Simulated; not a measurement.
Timings for Ba5V3O12Cl: PBE and r²SCAN

The system is a periodic cell of composition Ba5V3O12Cl. A run at the r²SCAN level (42 atoms, 3×3×3 k mesh) took 87 s, on 1 thread of an AMD EPYC 9R45 (Zen 5).

Starting cell: 42 atoms, space group P6_3/m, edges of 10.556, 10.557 and 7.758 Å, angles of 90°, 90° and 120°, 17.83 Å³ per atom. Relaxation of the atoms, run with an electronic-structure code. Further output: populations and field gradients. Settings: plane waves to 420 eV with PAW; a 3×3×3 k mesh; no spin polarisation. PBE took 2.0 min on 1 thread of an AMD EPYC 9R45 (Zen 5). Result: gap 3.95 eV.

Another cell: 42 atoms, space group P6_3/m, edges of 10.557, 10.557 and 7.758 Å, angles of 90°, 90° and 120°, 17.83 Å³ per atom. Single point with forces, stress, populations, fields on a grid and field gradients, run with an electronic-structure code. Settings: plane waves to 500 eV with PAW; a 3×3×3 k mesh; no spin polarisation. r²SCAN took 87 s on 1 thread of an AMD EPYC 9R45 (Zen 5). Result: gap 4.31 eV, pressure −0.7 GPa, largest force 0.421 eV/Å.

The r²SCAN run was launched with:
    dft run input.yaml --threads 1 --pin off --max-ram 3072MiB --backend cpu --events-out ev --progress --plain --runs-dir out

Each time is the wall time of a single run on a shared host, where other jobs can slow it. The program was a development build of December 2026, and later builds may differ in speed. Gaps are read on the k mesh, which can miss the band edges. Results belong to these settings; their convergence is not shown here.
